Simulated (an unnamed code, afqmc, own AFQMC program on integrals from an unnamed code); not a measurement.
# HfH: results and run times by method

HfH has 2 atoms, and is taken here as neutral and with spin multiplicity 2. A run at the full CI/def2-TZVP level (46 basis functions) finished in 2.1 min in the unnamed code, on 1 thread of an Arm Neoverse V1.

Neighbour distances: Hf–H 1.83 Å. The geometry need not be a minimum. Single points, computed with the unnamed code. Settings: core potential.

| Method | Basis | Energy (hartree) | Correlation energy (hartree) | Wall time | Hardware | Notes |
| --- | --- | --- | --- | --- | --- | --- |
| BLYP | def2-TZVPP (70 functions) | −48.44224 | – | 18 s | 1 thread, AMD EPYC 7R13 (Zen 3) | unrestricted |
| PBE | def2-TZVPP (70 functions) | −48.47156 | – | 14 s | 1 thread, AMD EPYC 7R13 (Zen 3) | unrestricted |
| r²SCAN | def2-TZVPP (70 functions) | −48.47511 | – | 32 s | 1 thread, AMD EPYC 7R13 (Zen 3) | unrestricted |
| HF | def2-TZVPP (70 functions) | −47.94359 | – | 2.7 s | 1 thread, AMD EPYC 7R13 (Zen 3) | unrestricted |
| B3LYP | def2-TZVPP (70 functions) | −48.48353 | – | 7.0 s | 1 thread, AMD EPYC 7R13 (Zen 3) | unrestricted |
| PBE0 | def2-TZVPP (70 functions) | −48.44108 | – | 7.0 s | 1 thread, AMD EPYC 7R13 (Zen 3) | unrestricted |
| ωB97M-V | def2-TZVPP (70 functions) | −48.37529 | – | 34 s | 1 thread, AMD EPYC 7R13 (Zen 3) | unrestricted |
| B2PLYP | def2-TZVPP (70 functions) | −48.28858 | – | 14 s | 1 thread, AMD EPYC 7R13 (Zen 3) | 4 frozen orbitals; unrestricted |
| MP2 | def2-TZVP (46 functions) | −47.99735 | −0.06546 | 1.0 s | 1 thread, Arm Neoverse V2 | 4 frozen orbitals; restricted open-shell |
| RPA@PBE | def2-TZVPP (70 functions) | −48.10522 | −0.18223 | 15 s | 1 thread, AMD EPYC 7R13 (Zen 3) | 4 frozen orbitals; unrestricted |
| SC-NEVPT2(3,3) | def2-TZVP (46 functions) | −47.99773 | – | 2.6 s | 1 thread, Arm Neoverse V2 | frozen core; restricted open-shell |
| CCSD(T) | def2-TZVPP (70 functions) | −48.03289 | −0.10004 | 13 s | 1 thread, AMD EPYC 7R13 (Zen 3) | 4 frozen orbitals; restricted open-shell |
| CCSDT(Q) | def2-TZVPP (70 functions) | −48.03447 | −0.10162 | 25 s | 1 × NVIDIA H100 + 2 threads, AMD EPYC 7R13 (Zen 3) | 4 frozen orbitals; restricted open-shell |
| CCSDTQ | def2-TZVP (46 functions) | −48.02470 | −0.09281 | 12 s | 1 × NVIDIA H100 + 1 thread, AMD EPYC 7R13 (Zen 3) | 4 frozen orbitals; restricted open-shell |
| full CI | def2-TZVP (46 functions) | −48.02469 | – | 2.1 min | 1 thread, Arm Neoverse V1 | 4 frozen orbitals; restricted open-shell |

No ratio to PBE/def2-TZVPP is drawn for the higher levels, because of different hardware or settings or searches for a lower state. ⟨S²⟩ of the unrestricted determinant reaches 1.35, against 0.75 for a pure spin state. CCSDT(Q)/def2-TZVPP lies 1.58 millihartree below CCSD(T)/def2-TZVPP.

The geometry is the same as above. Single point, computed with afqmc (an in-house AFQMC program). Settings: def2-TZVPP (70 functions); restricted open-shell; 5 correlated electrons; integrals made beforehand. AFQMC/HF (phaseless, with the HF trial state; statistical error 0.80 millihartree) result: energy −48.02684 hartree.

The full CI/def2-TZVP run was launched with `dft run in.yaml --threads 1 --pin off --events-out ev --progress --plain --max-ram 1843MiB`.

Each time is the wall time of a single run on a host shared with other jobs, which makes it rough. Other jobs may have used the GPU too. The times of the unnamed code are those of a development build of December 2026. Unless noted, its times include a search for a lower state from other starts. Results belong to these settings; their convergence is not shown here.
